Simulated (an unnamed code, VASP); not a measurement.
How long does r²SCAN take for Sr2ReZnO6?

The system is a crystal of composition Sr2ReZnO6. A run at the r²SCAN level (10 atoms, 5×5×5 k mesh) needed 15 min in VASP, with 1 MPI rank on an AMD EPYC (Zen 5).

Starting cell: 10 atoms, space group Fm-3m, edges of 5.583 Å, angles of 60°, 12.30 Å³ per atom. Relaxation of cell and atoms, run with the unnamed code. Further output: populations. Settings: plane waves to 420 eV with PAW; a 4×4×4 k mesh; spin-polarised; PBE. Result: relaxed volume 12.79 Å³/atom, no gap, net moment 1.00 μB.

Another cell: 10 atoms, space group Fm-3m, edges of 5.659 Å, angles of 60°, 12.82 Å³ per atom. Single point with forces, stress, populations and fields on a grid, run with VASP 6.6.1. Settings: plane waves to 660 eV with PAW (O, Re, Sr_sv, Zn); a 5×5×5 k mesh; spin-polarised. r²SCAN took 15 min with 1 MPI rank on an AMD EPYC (Zen 5). Result: no gap, pressure 1.5 GPa, largest force 1.908 eV/Å, net moment 1.00 μB.

The forces show that the atoms are well away from equilibrium. The time of r²SCAN includes a first step with PBE, which took 4.4 min.

Each step of the r²SCAN run was launched with:
    mpirun -np 1 vasp_std > vasp.out

Each time is the wall time of a single run on a shared host, where other jobs can slow it. The unnamed code was a development build of December 2026. The results hold for the settings shown, and need not be converged.
